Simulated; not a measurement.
# What HF and r²SCAN cost for CHAlBBrCl

CHAlBBrCl (SMILES [CH]=[B][Al]([Cl])[Br]) has 6 atoms, and is taken here as neutral and with spin multiplicity 2. A run at the r²SCAN-D4/def2-SVP level (101 basis functions) took 4.5 s, on 2 threads of an Intel Xeon at 2.7 GHz.

Neighbour distances include: Al–Br 2.29 Å, Al–Cl 2.03 Å, Al–B 2.01 Å, B–C 1.36 Å. Single points, computed with an electronic-structure code. Settings: unrestricted. Each one ran with 2 threads of an Intel Xeon at 2.7 GHz.

| Method | Basis | Energy (hartree) | Wall time | Notes |
| --- | --- | --- | --- | --- |
| r²SCAN-D4 | def2-SVP (101 functions) | −3339.67978 | 4.5 s | no search from other starts |
| HF | STO-3G (47 functions) | −3300.66539 | 2.1 s |  |

No cost ratio is given, since the runs differ in settings. ⟨S²⟩ of the unrestricted determinant reaches 1.02, against 0.75 for a pure spin state.

The r²SCAN-D4/def2-SVP run was launched with `dft run input.yaml --threads 2 --pin off --max-ram 4350MiB --events-out events.jsonl --progress --plain --runs-dir runs`.

Times are wall-clock times, each measured once on a shared host, where other jobs can slow it. The times of the program are those of a development build of December 2026. Unless noted, its times include a search for a lower state from other starts. The results hold for the settings shown, and need not be converged.
